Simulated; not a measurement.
# What HF and r²SCAN cost for GeSiNH2F

GeSiNH2F has 6 atoms, and is taken here as neutral and with spin multiplicity 1. A run at the r²SCAN-D4/def2-SVP level (88 basis functions) took 1.1 s, on 2 threads of an Arm Neoverse V2. Every run below took under ten seconds.

Neighbour distances include: Ge–Si 2.88 Å, Ge–F 1.85 Å, Ge–N 1.84 Å, Si–N 1.73 Å. Single points, run with an electronic-structure code. Each run used 2 threads of an Arm Neoverse V2.

| Method | Basis | Energy (hartree) | Wall time | Notes |
| --- | --- | --- | --- | --- |
| r²SCAN-D4 | def2-SVP (88 functions) | −2521.73307 | 1.1 s | no search from other starts |
| HF | STO-3G (39 functions) | −2490.26064 | 0.14 s |  |

No cost ratio is given, since the runs differ in settings.

The r²SCAN-D4/def2-SVP run was launched with `dft run input.yaml --threads 2 --pin off --max-ram 4350MiB --events-out events.jsonl --progress --plain --runs-dir runs`.

Each time is the wall time of a single run on a shared host, where other jobs can slow it. The program was a development build of December 2026, and later builds may differ in speed. Unless noted, its times include a search for a lower state from other starts. Results belong to these settings; their convergence is not shown here.
